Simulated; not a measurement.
# C2H6BFSi: results and run times by method

C2H6BFSi has 11 atoms, and is taken here as neutral and with spin multiplicity 1. A run at the CCSD(T)/def2-TZVPP level (250 basis functions) finished in 2.5 min, on 4 threads of an Arm Neoverse V1.

Neighbour distances include: Si–F 1.60 Å, B–Si 1.88 Å, C–C 1.50 Å, B–C 1.47 Å. Single points, run with an electronic-structure code. Each run used 4 threads of an Arm Neoverse V1.

| Method | Basis | Energy (hartree) | Correlation energy (hartree) | HOMO–LUMO gap (eV) | Dipole (D) | Wall time | Notes |
| --- | --- | --- | --- | --- | --- | --- | --- |
| PBE-D4 | def2-TZVPP (250 functions) | −493.69737 | – | 3.64 | 2.01 | 2.8 s | also forces |
| r²SCAN-D4 | def2-TZVPP (250 functions) | −493.95401 | – | 3.98 | 2.04 | 5.5 s | also forces |
| PBE0-D4 | def2-TZVPP (250 functions) | −493.73950 | – | 5.41 | – | 3.3 s |  |
| ωB97M-V | def2-TZVPP (250 functions) | −493.98066 | – | 9.27 | 1.96 | 12 s | also forces |
| ωB97X-V | def2-TZVPP (250 functions) | −493.97266 | – | 9.56 | – | 8.5 s |  |
| B2PLYP | def2-TZVPP (250 functions) | −493.80957 | – | – | – | 6.0 s | 9 frozen orbitals |
| MP2 | def2-QZVPP (478 functions) | −493.24615 | −0.87898 | – | – | 26 s | 9 frozen orbitals |
| CCSD(T) | def2-TZVPP (250 functions) | −493.24195 | −0.89328 | – | – | 2.5 min | 9 frozen orbitals |

On like hardware and at like settings, r²SCAN-D4/def2-TZVPP took about 2.0 times as long as PBE-D4/def2-TZVPP, and ωB97M-V/def2-TZVPP about 4.3 times. No ratio to PBE-D4/def2-TZVPP is drawn for the other higher levels, since the runs differ in settings.

The CCSD(T)/def2-TZVPP run was launched with `dft run in.yaml --threads 4 --pin off --events-out ev --progress --plain --max-ram 10444MiB`.

Each time is the wall time of a single run on a host shared with other jobs, which makes it rough. The times of the program are those of a development build of December 2026. Unless noted, its times include a search for a lower state from other starts. Results belong to these settings; their convergence is not shown here.
